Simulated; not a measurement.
# What PBE and CCSD(T) cost for CH4I4OTi

CH4I4OTi has 11 atoms, and is taken here as neutral and with spin multiplicity 1. A run at the CCSD(T)/def2-SVP level (160 basis functions) needed 51 s, on 8 threads of an Intel Xeon 6975P-C (Granite Rapids). Every run below took under a minute.

Neighbour distances include: Ti–I 2.53 to 3.35 Å, Ti–O 1.85 Å, C–O 1.41 Å, I–H 1.82 Å. The geometry comes from a search for a transition state. Single points, run with an electronic-structure code. Settings: core potential. Each one ran with 8 threads of an Intel Xeon 6975P-C (Granite Rapids).

| Method | Basis | Energy (hartree) | Dipole (D) | Wall time | Notes |
| --- | --- | --- | --- | --- | --- |
| LDA | def2-TZVPP | −2151.73442 | 3.42 | 2.4 s | also forces |
| PBE-D4 | def2-TZVPP | −2155.93948 | 3.36 | 3.2 s | also forces |
| B97M-V | def2-TZVPP | −2156.00838 | 3.36 | 11 s | also forces |
| r²SCAN-D4 | def2-TZVPP | −2156.70196 | 3.50 | 6.2 s | also forces |
| B3LYP-D4 | def2-TZVPP | −2156.72985 | 3.48 | 7.8 s | also forces |
| PBE0-D4 | def2-TZVPP | −2156.03725 | 3.49 | 7.7 s | also forces |
| ωB97M-V | def2-TZVPP | −2156.10639 | 3.62 | 17 s | also forces |
| PBE-QIDH | def2-TZVPP | −2155.29302 | – | 14 s |  |
| MP2 | def2-TZVPP | −2153.23110 | – | 9.7 s |  |
| CCSD(T) | def2-SVP (160 functions) | −2151.27777 | – | 51 s |  |

At the same numerical settings on the same kind of machine, r²SCAN-D4/def2-TZVPP took about 1.9 times as long as PBE-D4/def2-TZVPP, and ωB97M-V/def2-TZVPP about 5.4 times. No ratio to PBE-D4/def2-TZVPP is drawn for PBE-QIDH/def2-TZVPP, MP2/def2-TZVPP or CCSD(T)/def2-SVP, since the runs differ in settings.

The CCSD(T)/def2-SVP run was launched with `dft run input.yaml --threads 8 --pin off --max-ram 18432MiB --backend cpu --events-out ev --progress --plain --runs-dir out`.

Times are wall-clock times, each measured once on a shared host, where other jobs can slow it. The times of the program are those of a development build of December 2026. Unless noted, its times include a search for a lower state from other starts. Results belong to these settings; their convergence is not shown here.
